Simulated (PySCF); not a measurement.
# What revPBE and PBE0 cost for C4H11AsSi

C4H11AsSi (SMILES C=CC[SiH2][AsH]C) has 17 atoms, and is taken here as neutral and with spin multiplicity 1. An NMR calculation at the PBE0/pcSseg-1 level (188 basis functions) needed 25 s in PySCF, on 1 thread of an Arm Neoverse V1. Every run below took under a minute.

Neighbour distances include: Si–As 2.33 Å, C–As 1.97 Å, Si–C 1.92 Å, C–C 1.32 to 1.48 Å. NMR calculations, computed with PySCF 2.14.0 (with in-house routines). Settings: pcSseg-1 (188 functions); density fitting. Each one ran with 1 thread of an Arm Neoverse V1.
- revPBE: 38 s; mean C shielding 112.3 ppm, mean H shielding 28.56 ppm, HOMO–LUMO gap 5.28 eV
- PBE0: 25 s; mean C shielding 115.4 ppm, mean H shielding 28.53 ppm, HOMO–LUMO gap 7.16 eV

With matching settings and hardware, PBE0 took about 0.66 times as long as revPBE. A ratio under one can come from fewer iterations or a quieter host.

Each time is the wall time of a single run on a host shared with other jobs, which makes it rough. The results hold for the settings shown, and need not be converged.
